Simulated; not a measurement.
# Timings for BaPb: PBE and r²SCAN

The system is a crystal of composition BaPb. A relaxation of cell and atoms at the r²SCAN level (4 atoms, 4×4×4 k mesh) took 69 s, on 1 thread of a virtual AMD Turin (Zen 5). Every run below took under five minutes.

Starting cell: 4 atoms, space group Pmma, edges of 6.302, 4.170 and 6.434 Å, angles of 90°, 42.27 Å³ per atom. Relaxations of cell and atoms, run with an electronic-structure code. Settings: a 4×4×4 k mesh; no spin polarisation.
- PBE (plane waves to 420 eV with PAW): 50 s on 1 thread of an Intel Xeon Platinum 8375C (Ice Lake); relaxed volume 40.23 Å³/atom, no gap
- r²SCAN (plane waves to 500 eV with PAW): 69 s on 1 thread of a virtual AMD Turin (Zen 5); relaxed volume 39.57 Å³/atom, no gap

No cost ratio is given, since the runs differ in hardware and settings.

The r²SCAN run was launched with `dft run input.yaml --threads 1 --pin off --max-ram 3072MiB --backend cpu --events-out ev --progress --plain --runs-dir out`.

Each time is the wall time of a single run on a shared host, where other jobs can slow it. The times of the program are those of a development build of December 2026. Results belong to these settings; their convergence is not shown here.
